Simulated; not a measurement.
# Pb2Se3 at 6 levels of theory: results, times and hardware

Pb2Se3 has 5 atoms, and is taken here as neutral and with spin multiplicity 3, which need not be its ground state. A run at the MP2/def2-TZVP level (244 basis functions) finished in 37 s, on 4 threads of an Arm Neoverse V1, building on an earlier run. Every run below took under a minute.

Neighbour distances: Pb–Se 2.81 to 2.85 Å. Single points, computed with an electronic-structure code. Settings: def2-TZVP (244 functions); unrestricted; no search from other starts; core potential; started from an earlier run. Hardware for each run: 4 threads of an Arm Neoverse V1.

| Method | Energy (hartree) | Correlation energy (hartree) | Wall time | Notes |
| --- | --- | --- | --- | --- |
| PBE-D4 | −7589.60334 | – | 12 s |  |
| B97M-V | −7589.26668 | – | 50 s |  |
| r²SCAN-D4 | −7590.74816 | – | 29 s |  |
| PBE0-D4 | −7589.75273 | – | 25 s |  |
| r²SCAN0-D4 | −7590.59907 | – | 41 s |  |
| MP2 | −7584.94793 | −1.58286 | 37 s | 35 frozen orbitals |

No ratio to PBE-D4 is drawn for the higher levels, because of a start from an earlier run.

The MP2 run was launched with `dft run in.yaml --threads 4 --pin off --events-out ev --progress --plain --max-ram 4787MiB`.

Times are wall-clock times, each measured once on a shared host, where other jobs can slow it. The times of the program are those of a development build of December 2026. The results hold for the settings shown, and need not be converged.
